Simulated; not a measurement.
# C3H6CaO at 2 levels of theory: results, times and hardware

C3H6CaO has 11 atoms, and is taken here as neutral and with spin multiplicity 1. A run at the r²SCAN-D4/def2-SVP level (110 basis functions) finished in 2.8 s, on 2 threads of an Arm Neoverse V1. Every run below took under ten seconds.

Neighbour distances: C–O 1.40 Å, C–C 1.30 Å, O–H 0.96 Å, C–H 1.08 to 1.15 Å. No bond of normal length joins C2H2, CH4O and Ca, which come within 1.53 Å. Single points, computed with an electronic-structure code. Hardware for each run: 2 threads of an Arm Neoverse V1.

| Method | Basis | Energy (hartree) | Wall time | Notes |
| --- | --- | --- | --- | --- |
| r²SCAN-D4 | def2-SVP (110 functions) | −870.14011 | 2.8 s | no search from other starts |
| HF | STO-3G (39 functions) | −859.30387 | 0.16 s |  |

No ratio is drawn from the two times, since the runs differ in settings.

The r²SCAN-D4/def2-SVP run was launched with `dft run input.yaml --threads 2 --pin off --max-ram 4350MiB --events-out events.jsonl --progress --plain --runs-dir runs`.

Times are wall-clock times, each measured once on a host shared with other jobs, which makes it rough. The program was a development build of December 2026, and later builds may differ in speed. Unless noted, its times include a search for a lower state from other starts. The results hold for the settings shown, and need not be converged.
